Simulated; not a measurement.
# Y31NbN32: results and run times by method

The system is a supercell of composition Y31NbN32. A run at the HSE06 level (64 atoms, 1×1×1 shifted k mesh) needed 16 s, on one NVIDIA GB200 GPU and 8 threads of an Arm Neoverse V2. Every run below took under a minute.

Cell: 64 atoms, edges of 9.713 Å, angles of 90°, 14.32 Å³ per atom. Single points with forces, populations and analysis of states, run with an electronic-structure code. Settings: a 1×1×1 shifted k mesh; no spin polarisation; symmetry off. Hardware for each run: one NVIDIA GB200 GPU and 8 threads of an Arm Neoverse V2.

| Method | Basis | Gap (eV) | Largest force (eV/Å) | Wall time |
| --- | --- | --- | --- | --- |
| r²SCAN | PAW, 500 eV | 0.11 | 0.090 | 3.1 s |
| HSE06 | PAW, 420 eV | 0.37 | 0.243 | 16 s |

No cost ratio is given, since the runs differ in settings. At one k point in this cell, the results of HSE06 may be off.

The HSE06 run was launched with `dft run in.yaml --threads 8 --pin off --max-ram 118750MiB --runs-dir r --events-out ev --progress --plain --backend cuda --devices 0, --max-vram 170GiB`.

Times are wall-clock times, each measured once on a shared host, where other jobs can slow it. Other jobs may have used the GPU too. The program was a development build of December 2026, and later builds may differ in speed. Gaps lie between the cell's highest filled and lowest empty level on the k mesh. Results belong to these settings; their convergence is not shown here.
